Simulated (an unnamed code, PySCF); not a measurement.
# C3H4: results and run times by method

C3H4 (SMILES C=[C][CH2-]) has 7 atoms, and is taken here with a charge of −1 and with spin multiplicity 2. A run at the CCSD(T)/def2-SVPD level (92 basis functions) took 9.3 s in the unnamed code, on 2 threads of an Arm Neoverse V2.

Neighbour distances: C–C 1.37 Å, C–H 1.10 to 1.11 Å. Single points, computed with the unnamed code. Settings: unrestricted. Each run used 2 threads of an Arm Neoverse V2.

| Method | Basis | Energy (hartree) | Correlation energy (hartree) | Wall time | Notes |
| --- | --- | --- | --- | --- | --- |
| PBE0 | def2-TZVPD (147 functions) | −116.50831 | – | 2.8 s | also forces |
| MP2 | def2-TZVPPD (179 functions) | −116.33794 | −0.49912 | 3.0 s | 3 frozen orbitals |
| CCSD(T) | def2-SVPD (92 functions) | −116.18983 | −0.47929 | 9.3 s | 3 frozen orbitals |

No ratio to PBE0/def2-TZVPD is drawn for MP2/def2-TZVPPD or CCSD(T)/def2-SVPD, since the runs differ in settings. The highest filled level lies above zero in at least one run, where the extra charge is then held only by the finite basis.

Another geometry was used too. Neighbour distances: C–C 1.36 Å, C–H 1.10 to 1.11 Å. Single points, run with PySCF 2.14.0 (with in-house routines). Settings: ma-def2-TZVP (129 functions); unrestricted; density fitting. Each run used 1 thread of an AMD EPYC 9R45 (Zen 5).

| Method | Energy (hartree) |
| --- | --- |
| PBE-D3(BJ) | −116.51010 |
| TPSS-D3(BJ) | −116.69141 |
| HSE06 | −116.52262 |

The highest filled level lies above zero in at least one run, where the extra charge is then held only by the finite basis.

The CCSD(T)/def2-SVPD run was launched with `dft run input.yaml --threads 2 --pin off --max-ram 4350MiB --events-out events.jsonl --progress --plain --runs-dir runs`.

Times are wall-clock times, each measured once on a shared host, where other jobs can slow it. The times of the unnamed code are those of a development build of December 2026. Unless noted, its times include a search for a lower state from other starts. The results hold for the settings shown, and need not be converged.
